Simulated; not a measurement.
How long does PBE0 take for WH5ClF2?

WH5ClF2 has 9 atoms, and is taken here as neutral and with spin multiplicity 1. A geometry optimisation at the PBE0/def2-SVP level (103 basis functions) needed 3.3 min, on 2 threads of an Intel Xeon at 2.5 GHz (Skylake/Cascade Lake). Every run below took under five minutes.

Neighbour distances at the start: W–Cl 2.27 Å, W–F 1.85 to 1.89 Å, W–H 1.68 to 1.71 Å, H–H 0.72 Å. No bond of normal length joins WH3ClF2 and H2, which come within 2.13 Å. Geometry optimisation, computed with an electronic-structure code. Settings: def2-SVP (103 functions); core potential. PBE0 took 3.3 min on 2 threads of an Intel Xeon at 2.5 GHz (Skylake/Cascade Lake). Result: energy −729.35306 hartree, dipole 2.00 D.

Neighbour distances at the start: W–Cl 2.38 Å, W–F 1.84 to 1.92 Å, W–H 1.69 Å, H–H 0.73 Å. No bond of normal length joins WH3ClF2 and H2, which come within 2.21 Å. Geometry optimisation, computed with an electronic-structure code. Settings: def2-SVP (103 functions); core potential. PBE took 19 s on 2 threads of an Intel Xeon 6975P-C (Granite Rapids). Result: energy −729.39686 hartree, dipole 2.04 D.

The PBE0 run was launched with:
    dft run input.yaml --threads 2 --pin off --max-ram 3072MiB --backend cpu --events-out ev --progress --plain --runs-dir out

Times are wall-clock times, each measured once on a host shared with other jobs, which makes it rough. The program was a development build of December 2026, and later builds may differ in speed. Unless noted, its times include a search for a lower state from other starts. The results hold for the settings shown, and need not be converged.
